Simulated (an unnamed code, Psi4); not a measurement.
# How long does M06-2X take for CH5AlFSi?

CH5AlFSi (SMILES C[SiH][AlH][F]) has 9 atoms, and is taken here as neutral and with spin multiplicity 2. A run at the M06-2X/def2-SVP level (89 basis functions) took 13 s in Psi4, on 1 thread of an Intel Xeon 6975P-C (Granite Rapids).

Neighbour distances include: Al–Si 2.39 Å, Al–F 1.67 Å, Si–C 1.92 Å, Si–H 1.49 Å. Single points, computed with the unnamed code. Settings: unrestricted. Hardware for each run: 2 threads of an Arm Neoverse V2.

| Method | Basis | Energy (hartree) | Notes |
| --- | --- | --- | --- |
| r²SCAN-D4 | def2-SVP (89 functions) | −672.50299 | no search from other starts |
| HF | STO-3G (33 functions) | −662.96931 |  |

Another geometry was used too. Neighbour distances include: Al–Si 2.45 Å, Al–F 1.66 Å, Si–C 1.88 Å, Si–H 1.49 Å. Single point, computed with Psi4 1.11. Settings: def2-SVP (89 functions); unrestricted; density fitting. M06-2X took 13 s on 1 thread of an Intel Xeon 6975P-C (Granite Rapids). Result: energy −672.53276 hartree, dipole 2.31 D.

The M06-2X/def2-SVP run was launched with `python job.py`.

Times are wall-clock times, each measured once on a shared host, where other jobs can slow it. Results belong to these settings; their convergence is not shown here.
